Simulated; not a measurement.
# What r²SCAN and CCSD(T) cost for AlBSi2H7

AlBSi2H7 (SMILES [SiH2+][BH2-][Al+][SiH3]) has 11 atoms, and is taken here with a charge of +1 and with spin multiplicity 1. A run at the CCSD(T)/def2-SVP level (103 basis functions) took 7.8 s, on 1 thread of an Intel Xeon Platinum 8259CL (Cascade Lake). Every run below took under a minute.

Neighbour distances include: Al–Si 2.49 Å, B–Si 1.88 Å, Al–B 2.05 Å, Si–H 1.48 Å. Single points, computed with an electronic-structure code. Hardware for each run: 1 thread of an Intel Xeon Platinum 8259CL (Cascade Lake).

| Method | Basis | Energy (hartree) | Correlation energy (hartree) | Wall time | Notes |
| --- | --- | --- | --- | --- | --- |
| MP2 | def2-TZVPP (255 functions) | −848.70038 | −0.41899 | 12 s | 16 frozen orbitals |
| CCSD(T) | def2-SVP (103 functions) | −848.38517 | −0.42325 | 7.8 s | 16 frozen orbitals |

No ratio is drawn from the two times, since the runs differ in settings.

Another geometry was used too. Neighbour distances include: Al–Si 2.44 Å, B–Si 1.95 Å, Al–B 2.07 Å, Si–H 1.47 to 1.49 Å. Single point, run with an electronic-structure code. Settings: def2-SVP (103 functions); no search from other starts. r²SCAN-D4 took 2.8 s on 1 thread of an Intel Xeon Platinum 8259CL (Cascade Lake). Result: energy −849.75640 hartree, HOMO–LUMO gap 2.54 eV.

The CCSD(T)/def2-SVP run was launched with `dft run input.yaml --threads 1 --pin off --max-ram 2610MiB --events-out events.jsonl --progress --plain --runs-dir runs`.

Each time is the wall time of a single run on a host shared with other jobs, which makes it rough. The program was a development build of December 2026, and later builds may differ in speed. Unless noted, its times include a search for a lower state from other starts. The results hold for the settings shown, and need not be converged.
